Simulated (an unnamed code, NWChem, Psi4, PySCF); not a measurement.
What CCSD(T) cost for CHBrClF

CHBrClF (SMILES FC(Cl)Br) has 5 atoms, and is taken here as neutral and with spin multiplicity 1. A run at the CCSD(T)/def2-SVPD level (119 basis functions) took 91 s in the unnamed code, on 1 thread of an Arm Neoverse V1.

Neighbour distances: C–Br 1.93 Å, C–Cl 1.75 Å, C–F 1.34 Å, C–H 1.09 Å. Single points, run with the unnamed code. Settings: def2-SVPD (119 functions). Each one ran with 1 thread of an Arm Neoverse V1.

Method   Energy (hartree)  Correlation energy (hartree)  HOMO–LUMO gap (eV)  Wall time  Notes
BLYP     −3172.34732       –                             5.15                10 s
SVWN5    −3166.34511       –                             5.20                6.9 s
r²SCAN   −3172.24679       –                             5.78                21 s
HF       −3169.22710       –                             13.63               6.9 s
B3LYP    −3172.38814       –                             7.00                13 s
PBE0     −3171.76073       –                             7.55                14 s
ωB97M-V  −3172.14724       –                             11.65               93 s
B2PLYP   −3171.69587       –                             –                   21 s       16 frozen orbitals
MP2      −3169.94961       −0.72250                      –                   8.1 s      16 frozen orbitals
RPA@PBE  −3170.26460       −1.08049                      –                   26 s       16 frozen orbitals
CCSD(T)  −3169.99185       −0.76474                      –                   91 s       16 frozen orbitals

On like hardware and at like settings, ωB97M-V took about 9.1 times as long as BLYP, MP2 about 0.79 times and RPA@PBE about 2.5 times. A ratio under one can come from fewer iterations or a quieter host. No ratio to BLYP is drawn for B2PLYP or CCSD(T), since the runs differ in settings. MP2 gives 94 % of the correlation energy of CCSD(T).

The geometry is the same as above. Single points, run with Psi4 1.11. Settings: def2-SVPD (119 functions).

Method  Energy (hartree)  Correlation energy (hartree)  HOMO–LUMO gap (eV)  Dipole (D)  Hardware                                               Notes
BLYP    −3172.34732       –                             5.15                1.14        1 thread, Intel Xeon 6975P-C (Granite Rapids)          also forces
r²SCAN  −3172.24670       –                             5.78                1.18        1 thread, Intel Xeon 6975P-C (Granite Rapids)          also forces
HF      −3169.22710       –                             13.63               1.37        1 thread, Intel Xeon Platinum 8559C (Emerald Rapids)   also forces
HSE06   −3171.77236       –                             6.75                1.20        1 thread, Intel Xeon 6975P-C (Granite Rapids)          also forces
B2PLYP  −3171.69589       –                             –                   –           1 thread, Intel Xeon Platinum 8375C (Ice Lake)         16 frozen orbitals; density fitting for correlation
MP2     −3169.94961       −0.72250                      –                   –           1 thread, Intel Xeon Platinum 8559C (Emerald Rapids)   16 frozen orbitals
MP3     −3169.96231       −0.73521                      –                   –           1 thread, Intel Xeon Platinum 8488C (Sapphire Rapids)  16 frozen orbitals
CCSD    −3169.97011       −0.74300                      –                   –           1 thread, AMD EPYC 7R43 (Zen 3)                        16 frozen orbitals

MP2 gives 97 % of the correlation energy of CCSD.

The geometry is the same as above. Single points, run with NWChem 7.3.0. Settings: def2-SVPD (119 functions).

Method   Energy (hartree)  Correlation energy (hartree)  HOMO–LUMO gap (eV)  Dipole (D)  Hardware                                               Notes
PBE      −3171.63746       –                             5.24                1.13        1 thread, AMD EPYC 9R45 (Zen 5)                        also forces
M06-L    −3172.23276       –                             5.82                1.15        1 thread, Intel Xeon Platinum 8488C (Sapphire Rapids)  also forces
HF       −3169.22710       –                             13.63               1.37        1 thread, AMD EPYC 9R45 (Zen 5)                        also forces
PBE0     −3171.76073       –                             7.55                1.20        1 thread, Intel Xeon Platinum 8488C (Sapphire Rapids)  also forces
B2PLYP   −3171.69587       –                             –                   –           1 thread, AMD EPYC 7B13 (Zen 3)                        16 frozen orbitals
MP2      −3169.94961       −0.72250                      –                   –           1 thread, Intel Xeon 6975P-C (Granite Rapids)          16 frozen orbitals; also forces
CCSD(T)  −3169.99185       −0.76474                      –                   –           1 thread, AMD EPYC 7B13 (Zen 3)                        16 frozen orbitals

MP2 gives 94 % of the correlation energy of CCSD(T).

The geometry is the same as above. Single points, run with PySCF 2.14.0. Settings: def2-SVPD (119 functions). Hardware for each run: 1 thread of an Intel Xeon at 2.7 GHz.

Method   Energy (hartree)  Correlation energy (hartree)  HOMO–LUMO gap (eV)  Dipole (D)  Notes
PBE      −3171.63746       –                             5.24                1.13
r²SCAN   −3172.24679       –                             5.78                1.18
B3LYP    −3172.38814       –                             7.00                1.20
B2PLYP   −3171.69587       –                             –                   –           16 frozen orbitals
CCSD(T)  −3169.99185       −0.76474                      –                   –           16 frozen orbitals

The CCSD(T) (unnamed code) run was launched with:
    dft run run.yaml --threads 1 --pin off --max-ram 3480MiB --events-out events.jsonl --progress --plain --runs-dir runs

Each time is the wall time of a single run on a shared host, where other jobs can slow it. The unnamed code was a development build of December 2026, and later builds may differ in speed. Unless noted, its times include a search for a lower state from other starts. The results hold for the settings shown, and need not be converged.
